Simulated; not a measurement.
# How long does r²SCAN take for BSiHClF?

BSiHClF has 5 atoms, and is taken here as neutral and with spin multiplicity 1. A run at the r²SCAN-D4/def2-SVP level (69 basis functions) took 0.48 s, on 2 threads of an Intel Xeon 6975P-C (Granite Rapids). Every run below took under ten seconds.

Neighbour distances: Si–F 1.64 Å, B–Cl 1.58 Å, Si–H 1.48 Å. No bond of normal length joins BCl and SiHF, which come within 2.44 Å. Single points, computed with an electronic-structure code. Hardware for each run: 2 threads of an Intel Xeon 6975P-C (Granite Rapids).

| Method | Basis | Energy (hartree) | Wall time | Notes |
| --- | --- | --- | --- | --- |
| r²SCAN-D4 | def2-SVP (69 functions) | −874.43111 | 0.48 s | no search from other starts |
| HF | STO-3G (29 functions) | −862.99576 | 0.08 s |  |

No cost ratio is given, since the runs differ in settings.

The r²SCAN-D4/def2-SVP run was launched with `dft run input.yaml --threads 2 --pin off --max-ram 4350MiB --events-out events.jsonl --progress --plain --runs-dir runs`.

Each time is the wall time of a single run on a host shared with other jobs, which makes it rough. The times of the program are those of a development build of December 2026. Unless noted, its times include a search for a lower state from other starts. The results hold for the settings shown, and need not be converged.
